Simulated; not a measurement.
# Timings for CsBi2Br7: PBE and r²SCAN

The system is a periodic cell of composition CsBi2Br7. A run at the r²SCAN level (20 atoms, 4×3×3 k mesh) took 3.6 min, on 1 thread of an Intel Xeon Platinum 8375C (Ice Lake).

Cell: 20 atoms, space group P-1, edges of 7.673, 9.760 and 10.692 Å, angles of 76°, 83.6° and 76.3°, 37.69 Å³ per atom. Single points with forces, stress, populations and field gradients, computed with an electronic-structure code. Settings: a 4×3×3 k mesh; no spin polarisation. Hardware for each run: 1 thread of an Intel Xeon Platinum 8375C (Ice Lake).

| Method | Basis | Gap (eV) | Pressure (GPa) | Largest force (eV/Å) | Wall time | Notes |
| --- | --- | --- | --- | --- | --- | --- |
| PBE | PAW, 420 eV | 2.87 | 1.0 | 0.143 | 2.1 min | also fields on a grid |
| r²SCAN | PAW, 500 eV | 3.26 | 0.1 | 0.039 | 3.6 min |  |

No ratio is drawn from the two times, since the runs differ in settings.

The r²SCAN run was launched with `dft run input.yaml --threads 1 --pin off --max-ram 2560MiB --backend cpu --events-out ev --progress --plain --runs-dir out`.

Times are wall-clock times, each measured once on a host shared with other jobs, which makes it rough. The program was a development build of December 2026, and later builds may differ in speed. Gaps are read on the k mesh, which can miss the band edges. Results belong to these settings; their convergence is not shown here.
